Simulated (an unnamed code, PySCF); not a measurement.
# What r²SCAN cost for C5H10OSi

C5H10OSi (SMILES C=CC=C(C)O[SiH3]) has 17 atoms, and is taken here as neutral and with spin multiplicity 1.

Neighbour distances include: Si–O 1.62 Å, C–O 1.35 Å, C–C 1.33 to 1.50 Å, Si–H 1.45 to 1.47 Å. Single points, computed with the unnamed code. Each run used 4 threads of an Arm Neoverse N1.

| Method | Basis | Energy (hartree) | Wall time | Notes |
| --- | --- | --- | --- | --- |
| r²SCAN-D4 | def2-SVP (152 functions) | −560.77202 | 3.9 s | no search from other starts |
| HF | STO-3G (49 functions) | −552.23817 | 0.32 s |  |

No ratio is drawn from the two times, since the runs differ in settings.

Another geometry was used too. Neighbour distances include: Si–O 1.67 Å, C–O 1.36 Å, C–C 1.34 to 1.49 Å, Si–H 1.49 Å. NMR calculation, computed with PySCF 2.14.0 (with in-house routines). Settings: pcSseg-1 (176 functions); density fitting; continuum solvent, water; PBE0. Result: mean C shielding 74.7 ppm, mean H shielding 26.83 ppm, HOMO–LUMO gap 5.50 eV.

The r²SCAN-D4/def2-SVP run was launched with `dft run input.yaml --threads 4 --pin off --max-ram 7830MiB --events-out events.jsonl --progress --plain --runs-dir runs`.

Times are wall-clock times, each measured once on a shared host, where other jobs can slow it. The unnamed code was a development build of December 2026, and later builds may differ in speed. Unless noted, its times include a search for a lower state from other starts. Results belong to these settings; their convergence is not shown here.
